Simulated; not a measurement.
# Timings for C2H4Cl: PBE, CCSD(T) and more

C2H4Cl has 7 atoms, and is taken here as neutral and with spin multiplicity 2. A run at the CCSD(T)/def2-TZVPP level (160 basis functions) needed 76 s, on 2 threads of an Arm Neoverse V2. Every run below took under five minutes.

Neighbour distances: C–C 1.30 Å, Cl–H 1.28 Å, C–H 1.08 to 1.09 Å. No bond of normal length joins C2H3 and HCl, which come within 3.17 Å. Single points, computed with an electronic-structure code. Settings: def2-TZVPP (160 functions); unrestricted. Each one ran with 2 threads of an Arm Neoverse V2.

| Method | Energy (hartree) | Correlation energy (hartree) | Wall time | Notes |
| --- | --- | --- | --- | --- |
| PBE-D4 | −538.45174 | – | 2.2 s |  |
| r²SCAN-D4 | −538.67104 | – | 4.6 s |  |
| B3LYP-D4 | −538.77891 | – | 2.8 s |  |
| PBE0-D4 | −538.49907 | – | 2.7 s |  |
| ωB97M-V | −538.67726 | – | 9.0 s |  |
| CCSD(T) | −538.08569 | −0.56531 | 76 s | 7 frozen orbitals |

No ratio to PBE-D4 is drawn for the higher levels, because of different settings or searches for a lower state. ⟨S²⟩ of the unrestricted determinant reaches 0.93, against 0.75 for a pure spin state.

The CCSD(T) run was launched with `dft run in.yaml --threads 2 --pin off --events-out ev --progress --plain --max-ram 4352MiB`.

Each time is the wall time of a single run on a host shared with other jobs, which makes it rough. The program was a development build of December 2026, and later builds may differ in speed. Unless noted, its times include a search for a lower state from other starts. Results belong to these settings; their convergence is not shown here.
